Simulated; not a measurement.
CH3AlO2S at 2 levels of theory: results, times and hardware

CH3AlO2S (SMILES O[CH]1[S][Al]1[OH]) has 8 atoms, and is taken here as neutral and with spin multiplicity 3, which need not be its ground state. A run at the B3LYP/6-31G* level (89 basis functions) took 34 s, on 1 thread of an Arm Neoverse V1. Every run below took under a minute.

Neighbour distances include: Al–S 2.11 Å, C–S 2.00 Å, Al–O 1.68 Å, Al–C 1.91 Å. Single points, computed with an electronic-structure code. Settings: unrestricted. Each run used 1 thread of an Arm Neoverse V1.

Method  Basis                  Energy (hartree)  Wall time
HF      3-21G (59 functions)   −824.32032        18 s
B3LYP   6-31G* (89 functions)  −830.86560        34 s

No ratio is drawn from the two times, since the runs differ in settings.

The B3LYP/6-31G* run was launched with:
    dft run molecule.yaml --threads 1 --pin off --max-ram 2610MiB --events-out events.jsonl --progress --plain --runs-dir runs

Each time is the wall time of a single run on a shared host, where other jobs can slow it. The program was a development build of December 2026, and later builds may differ in speed. Unless noted, its times include a search for a lower state from other starts. The results hold for the settings shown, and need not be converged.
